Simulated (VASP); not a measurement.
# The cost of calculations on Mg35

The system is a supercell of composition Mg35. A run at the r²SCAN level (35 atoms, 3×3×3 k mesh) needed 25 min in VASP, with 1 MPI rank on an AMD EPYC (Zen 5).

Starting cell: 35 atoms, edges of 9.434, 9.434 and 10.086 Å, angles of 90°, 90° and 120°, 22.21 Å³ per atom. Relaxation of the atoms, run with VASP 6.6.1. Settings: plane waves to 520 eV with PAW (Mg); a 3×3×3 k mesh; no spin polarisation. LDA took 11 min with 4 MPI ranks on an AMD EPYC 7R13 (Zen 3). Result: no gap.

Another structure of this composition: 35 atoms, edges of 9.571, 9.571 and 10.236 Å, angles of 90°, 90° and 120°, 23.20 Å³ per atom. Single point with forces and stress, computed with VASP 6.6.1. Settings: plane waves to 580 eV with PAW (Mg); a 3×3×3 k mesh; no spin polarisation. r²SCAN took 25 min with 1 MPI rank on an AMD EPYC (Zen 5). Result: no gap, pressure −0.4 GPa, largest force 0.011 eV/Å.

The time of r²SCAN includes a first step with PBE, which took 6.4 min.

Each step of the r²SCAN run was launched with `mpirun -np 1 vasp_std > vasp.out`.

Each time is the wall time of a single run on a host shared with other jobs, which makes it rough. The results hold for the settings shown, and need not be converged.
